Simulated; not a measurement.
What r²SCAN and CCSD(T) cost for GeSiH5SCl

GeSiH5SCl (SMILES [SH][GeH2][SiH2]Cl) has 9 atoms, and is taken here as neutral and with spin multiplicity 1. A run at the CCSD(T)/def2-SVP level (111 basis functions) finished in 9.0 s, on 2 threads of an Intel Xeon Platinum 8259CL (Cascade Lake).

Neighbour distances include: Ge–S 2.23 Å, Ge–Si 2.38 Å, Si–Cl 2.08 Å, Ge–H 1.54 Å. Single points, run with an electronic-structure code. Each run used 2 threads of an Intel Xeon Platinum 8259CL (Cascade Lake).

Method   Basis                       Energy (hartree)  Correlation energy (hartree)  Wall time  Notes
MP2      def2-TZVPP (244 functions)  −3225.10627       −0.75021                      7.8 s      24 frozen orbitals
CCSD(T)  def2-SVP (111 functions)    −3224.35167       −0.66273                      9.0 s      24 frozen orbitals

No ratio is drawn from the two times, since the runs differ in settings.

Another geometry was used too. Neighbour distances include: Ge–S 2.22 Å, Ge–Si 2.36 Å, Si–Cl 2.00 Å, Ge–H 1.51 to 1.52 Å. Single point, computed with an electronic-structure code. Settings: def2-SVP (111 functions); no search from other starts. r²SCAN-D4 took 2.3 s on 2 threads of an Intel Xeon Platinum 8259CL (Cascade Lake). Result: energy −3227.25136 hartree, HOMO–LUMO gap 4.96 eV.

The CCSD(T)/def2-SVP run was launched with:
    dft run input.yaml --threads 2 --pin off --max-ram 5220MiB --events-out events.jsonl --progress --plain --runs-dir runs

Times are wall-clock times, each measured once on a shared host, where other jobs can slow it. The times of the program are those of a development build of December 2026. Unless noted, its times include a search for a lower state from other starts. Results belong to these settings; their convergence is not shown here.
